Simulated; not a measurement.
# The cost of calculations on Rh3In

The system is a crystal of composition Rh3In. A run at the r²SCAN level (4 atoms, 12×12×12 k mesh) took 36 s, on 1 thread of an Intel Xeon 6975P-C (Granite Rapids).

Cell: 4 atoms, space group Pm-3m, edges of 3.958 Å, angles of 90°, 15.50 Å³ per atom. Single points with forces, stress and populations, computed with an electronic-structure code. Hardware for each run: 1 thread of an Intel Xeon 6975P-C (Granite Rapids).
- PBE (plane waves to 420 eV with PAW; 4×4×4 mesh; spin-polarised): 3.4 s; no gap, pressure 0.4 GPa, net moment 0.35 μB
- PBEsol (plane waves to 420 eV with PAW; 12×12×12 mesh; no spin polarisation; also bands on a path, DOS and Bader charges): 25 s; no gap, pressure −8.5 GPa
- r²SCAN (plane waves to 500 eV with PAW; 12×12×12 mesh; no spin polarisation; also bands on a path, DOS, Bader charges and fields on a grid): 36 s; no gap, pressure −5.4 GPa

No ratio to PBE is drawn for r²SCAN, since the runs differ in settings.

The r²SCAN run was launched with `dft run input.yaml --threads 1 --pin off --max-ram 3072MiB --backend cpu --events-out ev --progress --plain --runs-dir out`.

Each time is the wall time of a single run on a shared host, where other jobs can slow it. The program was a development build of December 2026, and later builds may differ in speed. Results belong to these settings; their convergence is not shown here.
